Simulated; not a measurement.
What PBE and CCSD(T) cost for CH5NO2Si

CH5NO2Si (SMILES O=CN[SiH2]O) has 10 atoms, and is taken here as neutral and with spin multiplicity 1. A run at the CCSD(T)/def2-TZVPP level (236 basis functions) needed 3.0 min, on 4 threads of an Arm Neoverse N1.

Neighbour distances include: Si–O 1.63 Å, Si–N 1.76 Å, C–O 1.21 Å, C–N 1.35 Å. Single points, run with an electronic-structure code. Hardware for each run: 4 threads of an Arm Neoverse N1.

Method     Basis                       Energy (hartree)  Correlation energy (hartree)  HOMO–LUMO gap (eV)  Dipole (D)  Wall time  Notes
PBE-D4     def2-TZVPP (236 functions)  −535.59323        –                             5.04                2.81        3.4 s      also forces
r²SCAN-D4  def2-TZVPP (236 functions)  −535.86228        –                             5.64                2.92        7.0 s      also forces
B3LYP-D4   def2-TZVPP (236 functions)  −536.04867        –                             7.22                3.00        6.5 s      also forces
PBE0-D4    def2-TZVPP (236 functions)  −535.62327        –                             7.73                –           3.7 s
ωB97X-V    def2-TZVPP (236 functions)  −535.88539        –                             12.47               –           11 s
B2PLYP     def2-TZVPP (236 functions)  −535.72169        –                             –                   –           8.0 s      9 frozen orbitals
MP2        def2-QZVPP (448 functions)  −535.15180        −1.02922                      –                   –           28 s       9 frozen orbitals
CCSD(T)    def2-TZVPP (236 functions)  −535.12075        −1.01923                      –                   –           3.0 min    9 frozen orbitals

On like hardware and at like settings, r²SCAN-D4/def2-TZVPP took about 2.1 times as long as PBE-D4/def2-TZVPP, and B3LYP-D4/def2-TZVPP about 1.9 times. No ratio to PBE-D4/def2-TZVPP is drawn for the other higher levels, since the runs differ in settings.

Neighbour distances at the start include: Si–O 1.66 Å, Si–N 1.80 Å, C–O 1.23 Å, C–N 1.37 Å. Geometry optimisations, run with an electronic-structure code.

Method     Basis                      Energy (hartree)  Dipole (D)  Wall time  Hardware
r²SCAN-D4  def2-SVP (99 functions)    −535.45526        3.12        79 s       1 thread, Arm Neoverse V1
PBE0-D4    def2-TZVP (191 functions)  −535.62009        3.02        64 s       4 threads, Arm Neoverse N1

No cost ratio is given, since the runs differ in hardware and settings.

The CCSD(T)/def2-TZVPP run was launched with:
    dft run in.yaml --threads 4 --pin off --events-out ev --progress --plain --max-ram 10444MiB

Each time is the wall time of a single run on a shared host, where other jobs can slow it. The program was a development build of December 2026, and later builds may differ in speed. Unless noted, its times include a search for a lower state from other starts. The results hold for the settings shown, and need not be converged.
